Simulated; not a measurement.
# Timings for AlGeSiH3: HF and r²SCAN

AlGeSiH3 (SMILES [AlH]1[SiH]=[GeH]1) has 6 atoms, and is taken here as neutral and with spin multiplicity 1. A run at the r²SCAN-D4/def2-SVP level (83 basis functions) finished in 6.3 s, on 1 thread of an AMD EPYC (Zen 3).

Neighbour distances include: Ge–Si 2.60 Å, Al–Ge 2.43 Å, Al–Si 2.41 Å, Ge–H 1.64 Å. Single points, computed with an electronic-structure code. Each run used 1 thread of an AMD EPYC (Zen 3).

| Method | Basis | Energy (hartree) | Wall time | Notes |
| --- | --- | --- | --- | --- |
| r²SCAN-D4 | def2-SVP (83 functions) | −2610.13410 | 6.3 s | no search from other starts |
| HF | STO-3G (39 functions) | −2577.90998 | 2.7 s |  |

No ratio is drawn from the two times, since the runs differ in settings. A busy host probably lengthened the run of HF/STO-3G.

The r²SCAN-D4/def2-SVP run was launched with `dft run input.yaml --threads 1 --pin off --max-ram 2610MiB --events-out events.jsonl --progress --plain --runs-dir runs`.

Each time is the wall time of a single run on a shared host, where other jobs can slow it. The program was a development build of December 2026, and later builds may differ in speed. Unless noted, its times include a search for a lower state from other starts. The results hold for the settings shown, and need not be converged.
